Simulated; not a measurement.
# What r²SCAN and CCSD(T) cost for C2H4FNa

C2H4FNa has 8 atoms, and is taken here as neutral and with spin multiplicity 1. A run at the CCSD(T)/def2-TZVP level (149 basis functions) needed 76 s, on 1 thread of an Arm Neoverse V1.

Neighbour distances include: Na–F 1.96 Å, Na–C 2.23 Å, C–F 1.50 Å, C–C 1.52 Å. Single points, run with an electronic-structure code. Each one ran with 1 thread of an Arm Neoverse V1.
- r²SCAN-D4 (def2-SVP, 77 functions; no search from other starts): 2.5 s; energy −340.38808 hartree
- HF (STO-3G, 28 functions): 0.14 s; energy −334.98165 hartree

No cost ratio is given, since the runs differ in settings.

Another geometry was used too. Neighbour distances include: Na–F 2.18 Å, Na–C 2.27 Å, C–F 1.52 Å, C–C 1.51 Å. Single point, run with an electronic-structure code. Settings: def2-TZVP (149 functions). CCSD(T) (4 frozen orbitals) took 76 s on 1 thread of an Arm Neoverse V1. Result: energy −340.19821 hartree, correlation energy −0.82226 hartree.

The CCSD(T)/def2-TZVP run was launched with `dft run input.yaml --threads 1 --pin off --max-ram 2610MiB --events-out events.jsonl --progress --plain --runs-dir runs`.

Times are wall-clock times, each measured once on a host shared with other jobs, which makes it rough. The program was a development build of December 2026, and later builds may differ in speed. Unless noted, its times include a search for a lower state from other starts. The results hold for the settings shown, and need not be converged.
